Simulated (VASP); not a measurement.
# The cost of calculations on LaCuAsSe

The system is a crystal of composition LaCuAsSe. A run at the PBE0 level (8 atoms, 3×3×1 k mesh) finished in 10 min in VASP, with 1 MPI rank on an AMD EPYC 7R13 (Zen 3).

Cell: 8 atoms, space group P4/nmm, edges of 4.309, 4.309 and 9.320 Å, angles of 90°, 21.63 Å³ per atom. Single points with forces and stress, computed with VASP 6.6.1. Settings: no spin polarisation.
- PBE (plane waves to 600 eV with PAW (As, Cu, La, Se); 6×6×3 mesh; also fields on a grid): 9.2 min with 1 MPI rank on an Intel Xeon; no gap, pressure 19.3 GPa, largest force 8.332 eV/Å
- PBE0 (plane waves to 520 eV with PAW (As, Cu, La, Se); 3×3×1 mesh; PRECFOCK = Fast): 10 min with 1 MPI rank on an AMD EPYC 7R13 (Zen 3); no gap, pressure 17.3 GPa, largest force 8.793 eV/Å

No ratio is drawn from the two times, since the runs differ in hardware and settings. The forces show that the atoms are well away from equilibrium. The time of PBE0 includes a first step with PBE, which took 98 s.

Each step of the PBE0 run was launched with `mpirun -np 1 vasp_std > vasp.out`.

Times are wall-clock times, each measured once on a shared host, where other jobs can slow it. The 3×3×1 mesh is coarse, and a denser one would cost more. The results hold for the settings shown, and need not be converged.
